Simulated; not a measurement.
# C4H13SSn at 11 levels of theory: results, times and hardware

C4H13SSn has 19 atoms, and is taken here as neutral and with spin multiplicity 2. A run at the CCSD(T)/def2-TZVPP level (398 basis functions) took 1.8 min, on one NVIDIA H100 GPU and 4 threads of an AMD EPYC 7R13 (Zen 3).

Neighbour distances: Sn–C 2.12 to 2.15 Å, S–H 1.34 to 1.35 Å, C–H 1.09 Å. No bond of normal length joins H2S and C4H11Sn, which come within 2.27 Å. Single points, run with an electronic-structure code. Settings: unrestricted; core potential. Each run used one NVIDIA H100 GPU and 4 threads of an AMD EPYC 7R13 (Zen 3).

| Method | Basis | Energy (hartree) | Correlation energy (hartree) | Wall time | Notes |
| --- | --- | --- | --- | --- | --- |
| BLYP-D4 | def2-TZVPP (398 functions) | −772.61430 | – | 2.7 s |  |
| PBE-D4 | def2-TZVPP (398 functions) | −772.34720 | – | 2.8 s |  |
| B97M-V | def2-TZVPP (398 functions) | −772.65342 | – | 4.3 s |  |
| r²SCAN-D4 | def2-TZVPP (398 functions) | −772.70634 | – | 3.6 s |  |
| B3LYP-D4 | def2-TZVPP (398 functions) | −772.88100 | – | 2.4 s |  |
| PBE0-D4 | def2-TZVPP (398 functions) | −772.42504 | – | 4.0 s |  |
| ωB97M-V | def2-TZVPP (398 functions) | −772.56523 | – | 4.1 s |  |
| PBE-QIDH | def2-TZVPP (398 functions) | −772.11296 | – | 3.1 s | 13 frozen orbitals |
| MP2 | def2-QZVPP (770 functions) | −771.45667 | −1.49454 | 8.0 s | 13 frozen orbitals |
| RPA@PBE | def2-TZVPP (398 functions) | −771.89297 | −2.02468 | 4.3 s | 13 frozen orbitals |
| CCSD(T) | def2-TZVPP (398 functions) | −771.28508 | −1.34387 | 1.8 min | 13 frozen orbitals |

No ratio to PBE-D4/def2-TZVPP is drawn for the higher levels, because of different settings or searches for a lower state.

The CCSD(T)/def2-TZVPP run was launched with `dft run in.yaml --threads 4 --pin off --events-out ev --progress --plain --max-ram 66560MiB --backend cuda --devices 0, --max-vram 37GiB`.

Times are wall-clock times, each measured once on a host shared with other jobs, which makes it rough. Other jobs may have used the GPU too. The program was a development build of December 2026, and later builds may differ in speed. Unless noted, its times include a search for a lower state from other starts. Results belong to these settings; their convergence is not shown here.
